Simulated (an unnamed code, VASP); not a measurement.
# Timings for In2SbAs: PBE, HSE06 and more

The system is a crystal of composition In2SbAs. A run at the HSE06 level (4 atoms, 4×4×2 k mesh) needed 22 min in VASP, with 1 MPI rank on an AMD EPYC 7R13 (Zen 3).

Cell: 4 atoms, space group P-4m2, edges of 4.482, 4.482 and 6.333 Å, angles of 90°, 31.81 Å³ per atom. Single points with forces and stress, computed with VASP 6.6.1. Settings: no spin polarisation.

| Method | Basis | k mesh | Gap (eV) | Pressure (GPa) | Largest force (eV/Å) | Wall time | Hardware | Notes |
| --- | --- | --- | --- | --- | --- | --- | --- | --- |
| PBE | PAW (As, In_d, Sb), 520 eV | 4×4×4 | none | 1.8 | 0.007 | 1.8 min | 1 MPI rank, Intel Xeon Platinum 8259CL (Cascade Lake) |  |
| r²SCAN | PAW (As, In_d, Sb), 550 eV | 4×4×4 | none | 0.2 | 0.022 | 2.1 min | 1 MPI rank, Intel Xeon |  |
| HSE06 | PAW (As, In_d, Sb), 400 eV | 4×4×2 | 0.09 | −0.6 | 0.081 | 22 min | 1 MPI rank, AMD EPYC 7R13 (Zen 3) | also fields on a grid |

No ratio to PBE is drawn for r²SCAN or HSE06, since the runs differ in hardware and settings. The times of r²SCAN and HSE06 include a first step with PBE, which took 48 s and 18 s.

Starting cell: 8 atoms, space group P-4m2, edges of 4.543, 4.543 and 12.785 Å, angles of 90°, 32.98 Å³ per atom. Relaxation of cell and atoms, computed with the unnamed code. Settings: plane waves to 500 eV with PAW; a 6×6×2 k mesh; no spin polarisation; r²SCAN. Result: relaxed volume 31.79 Å³/atom, no gap.

Each step of the HSE06 run was launched with `mpirun -np 1 vasp_std > vasp.out`.

Each time is the wall time of a single run on a host shared with other jobs, which makes it rough. Gaps are read on the k mesh, which can miss the band edges. Results belong to these settings; their convergence is not shown here.
